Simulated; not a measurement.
# What r²SCAN and HSE06 cost for Ba8Zr8CO24

The system is a supercell of composition Ba8Zr8CO24. A run at the HSE06 level (41 atoms, 1×1×1 shifted k mesh) took 18 s, on one NVIDIA GB300 GPU and 8 threads of an Arm Neoverse V2. Every run below took under a minute.

Cell: 41 atoms, edges of 8.362 Å, angles of 90°, 14.26 Å³ per atom. Single points with forces, populations and analysis of states, computed with an electronic-structure code. Settings: a 1×1×1 shifted k mesh; no spin polarisation; symmetry off. Each one ran with one NVIDIA GB300 GPU and 8 threads of an Arm Neoverse V2.

| Method | Basis | Gap (eV) | Largest force (eV/Å) | Wall time |
| --- | --- | --- | --- | --- |
| r²SCAN | PAW, 500 eV | 0.94 | 0.205 | 4.9 s |
| HSE06 | PAW, 420 eV | 2.01 | 0.610 | 18 s |

No ratio is drawn from the two times, since the runs differ in settings.

The HSE06 run was launched with `dft run in.yaml --threads 8 --pin off --max-ram 118750MiB --runs-dir r --events-out ev --progress --plain --backend cuda --devices 0,`.

Each time is the wall time of a single run on a shared host, where other jobs can slow it. Other jobs may have used the GPU too. The times of the program are those of a development build of December 2026. Gaps lie between the cell's highest filled and lowest empty level on the k mesh. The 1×1×1 mesh is coarse, and a denser one would cost more. Results belong to these settings; their convergence is not shown here.
